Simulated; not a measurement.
# GaSi53O108 at 3 levels of theory: results, times and hardware

The system is a supercell of composition GaSi53O108 with a charge of −1 per cell. A run at the HSE06 level (162 atoms, 1×1×1 shifted k mesh) finished in 80 s, on one NVIDIA GB200 GPU and 8 threads of an Arm Neoverse V2. Every run below took under five minutes.

Cell: 162 atoms, edges of 14.852, 14.852 and 10.886 Å, angles of 90°, 90° and 120°, 12.84 Å³ per atom. Single points with forces, populations and analysis of states, computed with an electronic-structure code. Settings: a 1×1×1 shifted k mesh; no spin polarisation; symmetry off.

| Method | Basis | Gap (eV) | Largest force (eV/Å) | Wall time | Hardware |
| --- | --- | --- | --- | --- | --- |
| PBE | PAW, 420 eV | 5.60 | 0.200 | 17 s | 1 × NVIDIA H100 + 4 threads, AMD EPYC 7R13 (Zen 3) |
| r²SCAN | PAW, 500 eV | 6.23 | 0.292 | 30 s | 1 × NVIDIA H100 + 4 threads, AMD EPYC 7R13 (Zen 3) |
| HSE06 | PAW, 420 eV | 7.42 | 0.445 | 80 s | 1 × NVIDIA GB200 + 8 threads, Arm Neoverse V2 |

No ratio to PBE is drawn for r²SCAN or HSE06, since the runs differ in hardware or settings. From PBE to HSE06 the gap goes from 5.60 to 7.42 eV.

The HSE06 run was launched with `dft run in.yaml --threads 8 --pin off --max-ram 118750MiB --runs-dir r --events-out ev --progress --plain --backend cuda --devices 0, --max-vram 170GiB`.

Times are wall-clock times, each measured once on a shared host, where other jobs can slow it. Other jobs may have used the GPU too. The times of the program are those of a development build of December 2026. Gaps lie between the cell's highest filled and lowest empty level on the k mesh. The results hold for the settings shown, and need not be converged.
